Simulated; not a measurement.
# CH4FGeSi: results and run times by method

CH4FGeSi (SMILES C[Si]=[GeH][F]) has 8 atoms, and is taken here as neutral and with spin multiplicity 2. A run at the r²SCAN-D4/def2-SVP level (98 basis functions) finished in 3.9 s, on 2 threads of an Intel Xeon Platinum 8259CL (Cascade Lake). Every run below took under ten seconds.

Neighbour distances include: Ge–Si 2.53 Å, Ge–F 1.90 Å, Si–C 1.93 Å, Ge–H 1.68 Å. Single points, computed with an electronic-structure code. Settings: unrestricted. Each run used 2 threads of an Intel Xeon Platinum 8259CL (Cascade Lake).

| Method | Basis | Energy (hartree) | Wall time | Notes |
| --- | --- | --- | --- | --- |
| r²SCAN-D4 | def2-SVP (98 functions) | −2506.23380 | 3.9 s | no search from other starts |
| HF | STO-3G (41 functions) | −2475.00355 | 1.8 s |  |

No cost ratio is given, since the runs differ in settings.

The r²SCAN-D4/def2-SVP run was launched with `dft run input.yaml --threads 2 --pin off --max-ram 4350MiB --events-out events.jsonl --progress --plain --runs-dir runs`.

Each time is the wall time of a single run on a shared host, where other jobs can slow it. The times of the program are those of a development build of December 2026. Unless noted, its times include a search for a lower state from other starts. Results belong to these settings; their convergence is not shown here.
